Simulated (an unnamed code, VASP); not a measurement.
# The cost of calculations on P2S3

The system is a crystal of composition P2S3. A relaxation of cell and atoms at the r²SCAN+rVV10 level (5 atoms, 8×8×8 k mesh) finished in 4.5 min in the unnamed code, on 2 threads of an Arm Neoverse V1.

Starting cell: 5 atoms, space group R-3m, edges of 11.946 Å, angles of 16.4°, 23.79 Å³ per atom. Relaxation of cell and atoms, run with the unnamed code. Further output: fields on a grid. Settings: plane waves to 500 eV with PAW; an 8×8×8 k mesh; no spin polarisation. r²SCAN+rVV10 took 4.5 min on 2 threads of an Arm Neoverse V1. Result: relaxed volume 18.07 Å³/atom, gap 0.49 eV.

The cell is the same as at the start above. Single point with forces, stress and fields on a grid, run with VASP 6.6.1. Settings: plane waves to 500 eV with PAW (P, S); a 4×4×4 k mesh; no spin polarisation; PBEsol, with 1 MPI rank on an Intel Xeon (Emerald Rapids). Result: gap 0.68 eV, pressure 0.0 GPa, largest force 0.020 eV/Å.

The r²SCAN+rVV10 run was launched with `dft run input.yaml --threads 2 --pin off --max-ram 2211MiB --backend cpu --events-out ev --progress --plain --runs-dir out`.

Each time is the wall time of a single run on a shared host, where other jobs can slow it. The unnamed code was a development build of December 2026, and later builds may differ in speed. Gaps are read on the k mesh, which can miss the band edges. The results hold for the settings shown, and need not be converged.
